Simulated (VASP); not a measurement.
# The cost of calculations on VPO5

The system is a crystal of composition VPO5. A run at the r²SCAN level (14 atoms, 4×4×5 k mesh) needed 13 min in VASP, with 1 MPI rank on an Intel Xeon Platinum 8259CL (Cascade Lake).

Cell: 14 atoms, space group P4/n, edges of 6.185, 6.185 and 4.217 Å, angles of 90°, 11.52 Å³ per atom. Single points with forces, stress and field gradients, computed with VASP 6.6.1. Settings: plane waves to 520 eV with PAW (O, P, V_sv); a 4×4×5 k mesh; no spin polarisation. Each run used 1 MPI rank on an Intel Xeon Platinum 8259CL (Cascade Lake).
- PBE: 4.4 min; gap 1.46 eV, pressure 5.9 GPa, largest force 0.554 eV/Å
- r²SCAN: 13 min; gap 1.74 eV, pressure −0.5 GPa, largest force 0.336 eV/Å

On like hardware and at like settings, r²SCAN took about 3.0 times as long as PBE. The gap is 0.28 eV wider with r²SCAN than with PBE.

The r²SCAN run was launched with `mpirun -np 1 vasp_std > vasp.out`.

Each time is the wall time of a single run on a shared host, where other jobs can slow it. Gaps are read on the k mesh, which can miss the band edges. The results hold for the settings shown, and need not be converged.
